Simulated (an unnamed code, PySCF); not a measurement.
# C2H4N2S2: results and run times by method

C2H4N2S2 (SMILES NC(=S)C(N)=S) has 10 atoms, and is taken here as neutral and with spin multiplicity 1. A run at the CCSD(T)/def2-TZVPP level (264 basis functions) finished in 4.2 min in the unnamed code, on 4 threads of an Arm Neoverse V1.

Neighbour distances: C–S 1.65 Å, C–N 1.32 Å, C–C 1.53 Å, N–H 1.00 to 1.02 Å. Single points, computed with the unnamed code. Each run used 4 threads of an Arm Neoverse V1.

| Method | Basis | Energy (hartree) | Correlation energy (hartree) | HOMO–LUMO gap (eV) | Wall time | Notes |
| --- | --- | --- | --- | --- | --- | --- |
| BLYP-D4 | def2-TZVPP (264 functions) | −984.59227 | – | 1.93 | 2.6 s |  |
| revPBE-D4 | def2-TZVPP (264 functions) | −984.46931 | – | 1.97 | 2.4 s |  |
| B97M-V | def2-TZVPP (264 functions) | −984.41083 | – | 2.32 | 11 s |  |
| r²SCAN-D4 | def2-TZVPP (264 functions) | −984.47673 | – | 2.20 | 6.5 s | also forces |
| CAM-B3LYP-D4 | def2-TZVPP (264 functions) | −984.56281 | – | 6.23 | 4.6 s |  |
| HSE06-D4 | def2-TZVPP (264 functions) | −984.11927 | – | 3.11 | 4.4 s |  |
| PBE0-D4 | def2-TZVPP (264 functions) | −984.14383 | – | 3.88 | 4.1 s |  |
| PBE-QIDH | def2-TZVPP (264 functions) | −983.92840 | – | – | 8.0 s | 14 frozen orbitals |
| MP2 | def2-QZVPP (488 functions) | −983.31555 | −1.15926 | – | 29 s | 14 frozen orbitals |
| RPA@PBE | def2-TZVPP (264 functions) | −983.76730 | −1.71422 | – | 7.0 s | 14 frozen orbitals |
| CCSD(T) | def2-TZVPP (264 functions) | −983.29534 | −1.16941 | – | 4.2 min | 14 frozen orbitals |

On like hardware and at like settings, PBE-QIDH/def2-TZVPP took about 3.1 times as long as BLYP-D4/def2-TZVPP, RPA@PBE/def2-TZVPP about 2.7 times and CCSD(T)/def2-TZVPP about 96 times. No ratio to BLYP-D4/def2-TZVPP is drawn for r²SCAN-D4/def2-TZVPP or MP2/def2-QZVPP, since the runs differ in settings.

Another geometry was used too. Neighbour distances: C–S 1.65 Å, C–N 1.33 Å, C–C 1.48 Å, N–H 1.01 Å. Single points, run with PySCF 2.14.0. Settings: cc-pVDZ (112 functions). Each one ran with 1 thread of an Arm Neoverse V1.

| Method | Energy (hartree) | Correlation energy (hartree) | HOMO–LUMO gap (eV) | Dipole (D) | Notes |
| --- | --- | --- | --- | --- | --- |
| PBE | −983.97938 | – | 1.84 | 0.01 |  |
| r²SCAN | −984.38972 | – | 2.07 | 0.01 |  |
| B3LYP | −984.56680 | – | 3.37 | 0.01 |  |
| B2PLYP | −984.06740 | – | – | – | 14 frozen orbitals |
| CCSD(T) | −982.97781 | −0.93431 | – | – | 14 frozen orbitals |

The CCSD(T)/def2-TZVPP run was launched with `dft run in.yaml --threads 4 --pin off --events-out ev --progress --plain --max-ram 10444MiB`.

Times are wall-clock times, each measured once on a host shared with other jobs, which makes it rough. The unnamed code was a development build of December 2026, and later builds may differ in speed. Unless noted, its times include a search for a lower state from other starts. Results belong to these settings; their convergence is not shown here.
